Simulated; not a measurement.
# CH4CuSe at 2 levels of theory: results, times and hardware

CH4CuSe has 7 atoms, and is taken here with a charge of +1 and with spin multiplicity 1. A run at the r²SCAN-D4/def2-SVP level (97 basis functions) took 1.8 s, on 2 threads of an Arm Neoverse V1. Every run below took under ten seconds.

Neighbour distances include: Cu–Se 3.11 Å, C–Se 1.80 Å, Cu–C 2.15 Å, Cu–H 1.65 Å. No bond of normal length joins CH3CuSe and H, which come within 0.88 Å. Single points, computed with an electronic-structure code. Hardware for each run: 2 threads of an Arm Neoverse V1.

| Method | Basis | Energy (hartree) | Wall time | Notes |
| --- | --- | --- | --- | --- |
| r²SCAN-D4 | def2-SVP (97 functions) | −4081.62931 | 1.8 s | no search from other starts |
| HF | STO-3G (45 functions) | −4033.18417 | 5.1 s |  |

No cost ratio is given, since the runs differ in settings.

The r²SCAN-D4/def2-SVP run was launched with `dft run input.yaml --threads 2 --pin off --max-ram 4350MiB --events-out events.jsonl --progress --plain --runs-dir runs`.

Each time is the wall time of a single run on a shared host, where other jobs can slow it. The program was a development build of December 2026, and later builds may differ in speed. Unless noted, its times include a search for a lower state from other starts. Results belong to these settings; their convergence is not shown here.
